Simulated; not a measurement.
# Timings for CH2AgO2: PBE, CCSD(T) and more

CH2AgO2 has 6 atoms, and is taken here with a charge of +1 and with spin multiplicity 1. A run at the CCSD(T)/def2-TZVPPD level (207 basis functions) took 34 s, on 4 threads of an Intel Xeon 6975P-C (Granite Rapids). Every run below took under a minute.

Neighbour distances: Ag–O 2.19 Å, C–O 1.21 to 1.31 Å, O–H 0.97 Å, C–H 1.10 Å. Single points, run with an electronic-structure code. Settings: core potential. Hardware for each run: 4 threads of an Intel Xeon 6975P-C (Granite Rapids).

| Method | Basis | Energy (hartree) | Correlation energy (hartree) | HOMO–LUMO gap (eV) | Wall time | Notes |
| --- | --- | --- | --- | --- | --- | --- |
| BLYP-D4 | def2-TZVPPD (207 functions) | −336.53415 | – | – | 1.1 s |  |
| PBE-D4 | def2-TZVPPD (207 functions) | −336.40180 | – | – | 0.95 s |  |
| B97M-V | def2-TZVPPD (207 functions) | −336.53615 | – | – | 2.9 s |  |
| r²SCAN-D4 | def2-TZVPPD (207 functions) | −336.54401 | – | – | 1.6 s |  |
| B3LYP-D4 | def2-TZVPPD (207 functions) | −336.65074 | – | – | 1.3 s |  |
| HSE06-D4 | def2-TZVPPD (207 functions) | −336.37667 | – | – | 1.3 s |  |
| PBE0-D4 | def2-TZVPPD (207 functions) | −336.38613 | – | 6.07 | 1.2 s |  |
| B2PLYP | def2-TZVPPD (207 functions) | −336.38385 | – | – | 2.4 s | 3 frozen orbitals |
| MP2 | def2-QZVPPD (349 functions) | −336.16673 | −1.38150 | – | 6.5 s | 3 frozen orbitals |
| CCSD(T) | def2-TZVPPD (207 functions) | −336.05407 | −1.27828 | – | 34 s | 3 frozen orbitals |

At the same numerical settings on the same kind of machine, PBE0-D4/def2-TZVPPD took about 1.1 times as long as BLYP-D4/def2-TZVPPD, B2PLYP/def2-TZVPPD about 2.2 times and CCSD(T)/def2-TZVPPD about 32 times. No ratio to BLYP-D4/def2-TZVPPD is drawn for MP2/def2-QZVPPD, since the runs differ in settings.

The CCSD(T)/def2-TZVPPD run was launched with `dft run in.yaml --threads 4 --pin off --events-out ev --progress --plain --max-ram 9574MiB`.

Times are wall-clock times, each measured once on a shared host, where other jobs can slow it. The times of the program are those of a development build of December 2026. Unless noted, its times include a search for a lower state from other starts. Results belong to these settings; their convergence is not shown here.
